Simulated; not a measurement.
# How long does r²SCAN take for C5H5FOSi?

C5H5FOSi (SMILES O=CC1=CC=C(F)[SiH2]1) has 13 atoms, and is taken here as neutral and with spin multiplicity 1. A run at the r²SCAN-D4/def2-SVP level (141 basis functions) took 4.5 s, on 2 threads of an Intel Xeon Platinum 8259CL (Cascade Lake). Every run below took under ten seconds.

Neighbour distances include: Si–C 1.89 to 1.91 Å, C–F 1.34 Å, C–O 1.21 Å, C–C 1.34 to 1.44 Å. Single points, computed with an electronic-structure code. Each one ran with 2 threads of an Intel Xeon Platinum 8259CL (Cascade Lake).
- r²SCAN-D4 (def2-SVP, 141 functions; no search from other starts): 4.5 s; energy −657.46055 hartree, HOMO–LUMO gap 2.70 eV
- HF (STO-3G, 49 functions): 0.71 s; energy −647.34732 hartree

No cost ratio is given, since the runs differ in settings.

The r²SCAN-D4/def2-SVP run was launched with `dft run input.yaml --threads 2 --pin off --max-ram 5220MiB --events-out events.jsonl --progress --plain --runs-dir runs`.

Each time is the wall time of a single run on a shared host, where other jobs can slow it. The program was a development build of December 2026, and later builds may differ in speed. Unless noted, its times include a search for a lower state from other starts. The results hold for the settings shown, and need not be converged.
